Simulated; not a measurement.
# How long does CCSD(T) take for C2H2Sn?

C2H2Sn (SMILES C=[C]=[Sn]) has 5 atoms, and is taken here as neutral and with spin multiplicity 1. A run at the CCSD(T)/def2-TZVPP level (140 basis functions) took 70 s, on 1 thread of an Intel Xeon at 2.5 GHz (Skylake/Cascade Lake).

Neighbour distances: Sn–C 1.99 Å, C–C 1.31 Å, C–H 1.09 Å. Single points, computed with an electronic-structure code. Hardware for each run: 1 thread of an Intel Xeon at 2.5 GHz (Skylake/Cascade Lake).
- r²SCAN-D4 (def2-SVP, 64 functions; no search from other starts; core potential): 2.7 s; energy −291.58647 hartree
- HF (STO-3G, 39 functions): 1.3 s; energy −6039.09557 hartree

No ratio is drawn from the two times, since the runs differ in settings.

Another geometry was used too. Neighbour distances: Sn–C 1.99 Å, C–C 1.32 Å, C–H 1.10 Å. Single point, computed with an electronic-structure code. Settings: def2-TZVPP (140 functions); core potential. CCSD(T) (6 frozen orbitals) took 70 s on 1 thread of an Intel Xeon at 2.5 GHz (Skylake/Cascade Lake). Result: energy −290.83678 hartree, correlation energy −0.65657 hartree.

The CCSD(T)/def2-TZVPP run was launched with `dft run input.yaml --threads 1 --pin off --max-ram 2610MiB --events-out events.jsonl --progress --plain --runs-dir runs`.

Times are wall-clock times, each measured once on a shared host, where other jobs can slow it. The times of the program are those of a development build of December 2026. Unless noted, its times include a search for a lower state from other starts. Results belong to these settings; their convergence is not shown here.
